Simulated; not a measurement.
How long does r²SCAN take for Li7Nb8CoO24?

The system is a supercell of composition Li7Nb8CoO24 with a charge of −1 per cell. A run at the r²SCAN level (40 atoms, 1×1×1 shifted k mesh) needed 30 s, on 8 threads of an Arm Neoverse V1. Every run below took under a minute.

Cell: 40 atoms, edges of 5.550, 11.101 and 11.101 Å, angles of 55.7°, 10.90 Å³ per atom. Single points with forces, computed with an electronic-structure code. Settings: a 1×1×1 shifted k mesh; spin-polarised; total moment held. Each run used 8 threads of an Arm Neoverse V1.

Method  Basis                         Gap (eV)  Largest force (eV/Å)  Net moment (μB)  Wall time
LDA     PAW (an earlier set), 420 eV  0.23      –                     1.00             13 s
PBE     PAW (an earlier set), 550 eV  0.30      0.014                 1.00             18 s
r²SCAN  PAW (an earlier set), 500 eV  0.38      –                     1.00             30 s

No ratio to PBE is drawn for r²SCAN, since the runs differ in settings.

The r²SCAN run was launched with:
    dft run input.yaml --threads 8 --pin off --max-ram 19783MiB --backend cpu --events-out ev --progress --plain --runs-dir out

Times are wall-clock times, each measured once on a shared host, where other jobs can slow it. The times of the program are those of a development build of December 2026. With spin, its times can include a search for a lower state. Gaps lie between the cell's highest filled and lowest empty level on the k mesh. The 1×1×1 mesh is coarse, and a denser one would cost more. Some runs may not have reached the lowest state. Results belong to these settings; their convergence is not shown here.
